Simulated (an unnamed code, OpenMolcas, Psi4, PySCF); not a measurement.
# What CCSD(T) cost for NSF3

NSF3 (SMILES N#S(F)(F)F) has 5 atoms, and is taken here as neutral and with spin multiplicity 1. A run at the CCSD(T)/def2-TZVPP level (166 basis functions) took 7.0 s in the unnamed code, on 4 threads of an Intel Xeon Platinum 8559C (Emerald Rapids).

Neighbour distances: S–F 1.55 Å, N–S 1.41 Å. Single points, run with the unnamed code. Hardware for each run: 4 threads of an Intel Xeon Platinum 8559C (Emerald Rapids).

| Method | Basis | Energy (hartree) | Correlation energy (hartree) | HOMO–LUMO gap (eV) | Dipole (D) | Wall time | Notes |
| --- | --- | --- | --- | --- | --- | --- | --- |
| BLYP-D4 | def2-TZVPP (166 functions) | −752.52787 | – | 5.82 | – | 0.55 s |  |
| revPBE-D4 | def2-TZVPP (166 functions) | −752.37464 | – | 5.97 | – | 0.55 s |  |
| B97M-V | def2-TZVPP (166 functions) | −752.32538 | – | 6.86 | – | 1.5 s |  |
| r²SCAN-D4 | def2-TZVPP (166 functions) | −752.37945 | – | 6.59 | 2.09 | 1.2 s | also forces |
| HSE06-D4 | def2-TZVPP (166 functions) | −752.04342 | – | 7.86 | – | 0.85 s |  |
| PBE0-D4 | def2-TZVPP (166 functions) | −752.06451 | – | 8.66 | – | 0.75 s |  |
| r²SCAN0-D4 | def2-TZVPP (166 functions) | −752.31159 | – | 9.09 | – | 1.2 s |  |
| B2PLYP | def2-TZVPP (166 functions) | −752.22206 | – | – | – | 1.4 s | 9 frozen orbitals |
| MP2 | cc-pVTZ-DK (154 functions) | −752.81839 | −1.16419 | – | – | 0.80 s | 9 frozen orbitals |
| RPA@PBE | def2-TZVPP (166 functions) | −751.96000 | −1.71754 | – | – | 1.2 s | 9 frozen orbitals |
| CCSD(T) | def2-TZVPP (166 functions) | −751.51834 | −1.19522 | – | – | 7.0 s | 9 frozen orbitals |

On like hardware and at like settings, B2PLYP/def2-TZVPP took about 0.90 times as long as B97M-V/def2-TZVPP, RPA@PBE/def2-TZVPP about 0.80 times and CCSD(T)/def2-TZVPP about 4.7 times. A ratio under one can come from fewer iterations or a quieter host. No ratio to B97M-V/def2-TZVPP is drawn for HSE06-D4/def2-TZVPP, PBE0-D4/def2-TZVPP or MP2/cc-pVTZ-DK, because of different settings or a very short run.

Another geometry was used too. Neighbour distances: S–F 1.62 Å, N–S 1.41 Å. Single points, computed with PySCF 2.14.0.

| Method | Basis | Energy (hartree) | Correlation energy (hartree) | HOMO–LUMO gap (eV) | Dipole (D) | Hardware | Notes |
| --- | --- | --- | --- | --- | --- | --- | --- |
| PBE | def2-SVPD (116 functions) | −751.47085 | – | 4.91 | 1.09 | 1 thread, Intel Xeon at 2.5 GHz (Skylake/Cascade Lake) |  |
| r²SCAN | def2-SVPD (116 functions) | −751.78130 | – | 5.52 | 1.15 | 1 thread, Intel Xeon at 2.5 GHz (Skylake/Cascade Lake) |  |
| B3LYP | def2-SVPD (116 functions) | −751.95744 | – | 6.86 | 1.10 | 1 thread, Intel Xeon at 2.5 GHz (Skylake/Cascade Lake) |  |
| B2PLYP | def2-SVPD (116 functions) | −751.55461 | – | – | – | 1 thread, Arm Neoverse V1 | 9 frozen orbitals |
| G₀W₀@BLYP | cc-pVTZ (154 functions) | – | – | 12.12 | – | 1 thread, Intel Xeon at 2.5 GHz (Skylake/Cascade Lake) |  |
| CCSD(T) | def2-SVPD (116 functions) | −750.67068 | −0.97783 | – | – | 1 thread, Intel Xeon at 2.5 GHz (Skylake/Cascade Lake) | 9 frozen orbitals |

No ratio to PBE/def2-SVPD is drawn for the higher levels, because of different hardware or settings or possibly different loads on the hosts. The GW gap is that between quasiparticle levels. A busy host probably lengthened the runs of PBE/def2-SVPD and CCSD(T)/def2-SVPD.

Neighbour distances: S–F 1.55 Å, N–S 1.41 Å. Single points, computed with Psi4 1.11. Settings: def2-SVPD (116 functions).

| Method | Energy (hartree) | Correlation energy (hartree) | HOMO–LUMO gap (eV) | Dipole (D) | Hardware | Notes |
| --- | --- | --- | --- | --- | --- | --- |
| PBE | −751.45860 | – | 5.76 | 1.87 | 1 thread, Intel Xeon 6975P-C (Granite Rapids) |  |
| r²SCAN | −751.77431 | – | 6.48 | 1.94 | 1 thread, Intel Xeon 6975P-C (Granite Rapids) |  |
| HF | −749.70449 | – | 14.94 | 2.16 | 1 thread, Intel Xeon Platinum 8259CL (Cascade Lake) | also forces |
| HSE06 | −751.51270 | – | 7.59 | 1.91 | 1 thread, Intel Xeon 6975P-C (Granite Rapids) |  |
| DSD-PBEP86 | −751.05597 | – | – | – | 1 thread, Intel Xeon Platinum 8488C (Sapphire Rapids) | 9 frozen orbitals; density fitting for correlation |
| MP2 | −750.63268 | −0.92818 | – | – | 1 thread, Intel Xeon Platinum 8259CL (Cascade Lake) | 9 frozen orbitals |
| MP3 | −750.61641 | −0.91192 | – | – | 1 thread, Intel Xeon Platinum 8488C (Sapphire Rapids) | 9 frozen orbitals |
| CCSD | −750.63193 | −0.92744 | – | – | 1 thread, Intel Xeon Platinum 8375C (Ice Lake) | 9 frozen orbitals |

No ratio to PBE is drawn for the higher levels, since the runs differ in hardware or settings. MP2 gives 100 % of the correlation energy of CCSD.

The geometry is the same as just above. Single points, computed with OpenMolcas 26.06. Settings: def2-SVPD (116 functions). Hardware for each run: 1 thread of an Arm Neoverse V1.

| Method | Energy (hartree) | Correlation energy (hartree) | HOMO–LUMO gap (eV) | Dipole (D) | Notes |
| --- | --- | --- | --- | --- | --- |
| PBE | −751.45860 | – | 5.76 | 1.87 | also forces |
| r²SCAN | −751.77425 | – | 6.48 | 1.94 | also forces |
| HF | −749.70449 | – | 14.94 | 2.16 | also forces |
| B3LYP | −751.95015 | – | 7.73 | 1.89 | also forces |
| B2PLYP | −751.54742 | – | – | – | 9 frozen orbitals |
| MP2 | −750.63268 | −0.92818 | – | – | 9 frozen orbitals |
| CCSD(T) | −750.66363 | −0.95914 | – | – | 9 frozen orbitals; Cholesky decomposition |

The CCSD(T)/def2-TZVPP run was launched with `dft run in.yaml --threads 4 --pin off --events-out ev --progress --plain --max-ram 10444MiB`.

Each time is the wall time of a single run on a shared host, where other jobs can slow it. The unnamed code was a development build of December 2026, and later builds may differ in speed. Unless noted, its times include a search for a lower state from other starts. The results hold for the settings shown, and need not be converged.
